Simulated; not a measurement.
# C13H24S3Ti: results and run times by method

C13H24S3Ti has 41 atoms, and is taken here with a charge of −1 and with spin multiplicity 2. A run at the RPA@HF/cc-pVDZ level (399 basis functions) took 10 s, on one NVIDIA H100 GPU and 2 threads of an AMD EPYC 7R13 (Zen 3).

Neighbour distances include: Ti–S 2.30 to 2.35 Å, Ti–C 2.36 to 2.74 Å, C–S 1.83 Å, C–C 1.42 to 1.50 Å. Single points, computed with an electronic-structure code. Settings: def2-TZVP (703 functions); unrestricted; no search from other starts; density fitting. Each one ran with one NVIDIA H100 GPU and 2 threads of an AMD EPYC 7R13 (Zen 3).

| Method | Energy (hartree) | Wall time | Notes |
| --- | --- | --- | --- |
| PBE-D4 | −2552.92124 | 16 s | started from an earlier run |
| B97M-V | −2553.82006 | 25 s | started from an earlier run |
| PBE0-D4 | −2553.10708 | 30 s |  |

No ratio to PBE-D4 is drawn for B97M-V or PBE0-D4, because of different settings or a start from an earlier run. The highest filled level lies above zero in at least one run, where the extra charge is then held only by the finite basis.

Another geometry was used too. Neighbour distances include: Ti–S 2.14 to 2.62 Å, Ti–C 2.07 to 2.69 Å, C–S 1.53 to 1.74 Å, C–C 1.21 to 1.61 Å. No bond of normal length joins C12H19S3Ti, CH3, H and H, which come within 1.37 Å. The geometry need not be a minimum. Single point, computed with an electronic-structure code. Settings: cc-pVDZ (399 functions); unrestricted; no search from other starts; density fitting. RPA@HF (33 frozen orbitals) took 10 s on one NVIDIA H100 GPU and 2 threads of an AMD EPYC 7R13 (Zen 3). Result: energy −2548.96826 hartree, correlation energy −2.97859 hartree.

⟨S²⟩ of the unrestricted determinant reaches 1.06, against 0.75 for a pure spin state.

The RPA@HF/cc-pVDZ run was launched with `dft run in.yaml --threads 2 --pin off --events-out ev --progress --plain --max-ram 32768MiB --backend cuda --devices 0, --max-vram 18GiB`.

Each time is the wall time of a single run on a host shared with other jobs, which makes it rough. Other jobs may have used the GPU too. The program was a development build of December 2026, and later builds may differ in speed. Results belong to these settings; their convergence is not shown here.
